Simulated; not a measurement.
ZnSiPH2 at 3 levels of theory: results, times and hardware

ZnSiPH2 has 5 atoms, and is taken here with a charge of +1 and with spin multiplicity 1. A run at the CCSD(T)/def2-TZVP level (134 basis functions) finished in 82 s, on 1 thread of an AMD EPYC (Zen 3).

Neighbour distances: Zn–Si 2.41 Å, Si–P 2.15 Å, P–H 1.40 Å. Single points, computed with an electronic-structure code. Each run used 1 thread of an AMD EPYC (Zen 3).

Method   Basis                       Energy (hartree)  Correlation energy (hartree)  HOMO–LUMO gap (eV)  Wall time  Notes
PBE0     def2-TZVPD (155 functions)  −2410.65313       –                             3.92                20 s       also forces
CCSD(T)  def2-TZVP (134 functions)   −2409.24130       −0.88069                      –                   82 s       15 frozen orbitals

No cost ratio is given, since the runs differ in settings.

Another geometry was used too. Neighbour distances: Zn–Si 2.53 Å, Si–P 2.25 Å, P–H 1.41 Å. Single point, run with an electronic-structure code. Settings: def2-SVP (77 functions); no search from other starts. r²SCAN-D4 took 4.8 s on 1 thread of an AMD EPYC (Zen 3). Result: energy −2410.58122 hartree.

The CCSD(T)/def2-TZVP run was launched with:
    dft run input.yaml --threads 1 --pin off --max-ram 2610MiB --events-out events.jsonl --progress --plain --runs-dir runs

Each time is the wall time of a single run on a host shared with other jobs, which makes it rough. The times of the program are those of a development build of December 2026. Unless noted, its times include a search for a lower state from other starts. Results belong to these settings; their convergence is not shown here.
